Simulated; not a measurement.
# In32GeAs31 at 2 levels of theory: results, times and hardware

The system is a supercell of composition In32GeAs31 with a charge of +1 per cell. A run at the HSE06 level (64 atoms, 1×1×1 shifted k mesh) took 2.1 min, on one NVIDIA GB300 GPU and 8 threads of an Arm Neoverse V2. Every run below took under five minutes.

Cell: 64 atoms, edges of 12.175 Å, angles of 90°, 28.20 Å³ per atom. Single point with forces, populations and analysis of states, computed with an electronic-structure code. Settings: plane waves to 420 eV with PAW; a 1×1×1 shifted k mesh; no spin polarisation; symmetry off. HSE06 took 2.1 min on one NVIDIA GB300 GPU and 8 threads of an Arm Neoverse V2. Result: largest force 0.147 eV/Å.

At one k point in this cell, the results of HSE06 may be off.

Starting cell: 64 atoms, edges of 12.175 Å, angles of 90°, 28.20 Å³ per atom. Its atoms' positions may differ from those above. Relaxation of the atoms, computed with an electronic-structure code. Further output: populations. Settings: plane waves to 420 eV with PAW; a 1×1×1 shifted k mesh; no spin polarisation; symmetry off. PBEsol took 10 s on one NVIDIA GB300 GPU and 8 threads of an Arm Neoverse V2. Result: no gap.

The HSE06 run was launched with `dft run in.yaml --threads 8 --pin off --max-ram 118750MiB --runs-dir r --events-out ev --progress --plain --backend cuda --devices 0,`.

Each time is the wall time of a single run on a host shared with other jobs, which makes it rough. Other jobs may have used the GPU too. The program was a development build of December 2026, and later builds may differ in speed. The 1×1×1 mesh is coarse, and a denser one would cost more. Results belong to these settings; their convergence is not shown here.
